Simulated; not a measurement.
# Timings for C4H7NO2Si: HF and r²SCAN

C4H7NO2Si (SMILES N#CCC1CO[SiH2]O1) has 15 atoms, and is taken here as neutral and with spin multiplicity 1. A run at the r²SCAN-D4/def2-SVP level (151 basis functions) took 2.3 s, on 4 threads of an Arm Neoverse V1. Every run below took under ten seconds.

Neighbour distances include: Si–O 1.64 to 1.65 Å, C–O 1.39 Å, C–N 1.14 Å, C–C 1.44 to 1.55 Å. Single points, run with an electronic-structure code. Each one ran with 4 threads of an Arm Neoverse V1.

| Method | Basis | Energy (hartree) | Wall time | Notes |
| --- | --- | --- | --- | --- |
| r²SCAN-D4 | def2-SVP (151 functions) | −650.77613 | 2.3 s | no search from other starts |
| HF | STO-3G (51 functions) | −640.76793 | 0.24 s |  |

No ratio is drawn from the two times, since the runs differ in settings.

The r²SCAN-D4/def2-SVP run was launched with `dft run input.yaml --threads 4 --pin off --max-ram 7830MiB --events-out events.jsonl --progress --plain --runs-dir runs`.

Each time is the wall time of a single run on a host shared with other jobs, which makes it rough. The times of the program are those of a development build of December 2026. Unless noted, its times include a search for a lower state from other starts. Results belong to these settings; their convergence is not shown here.
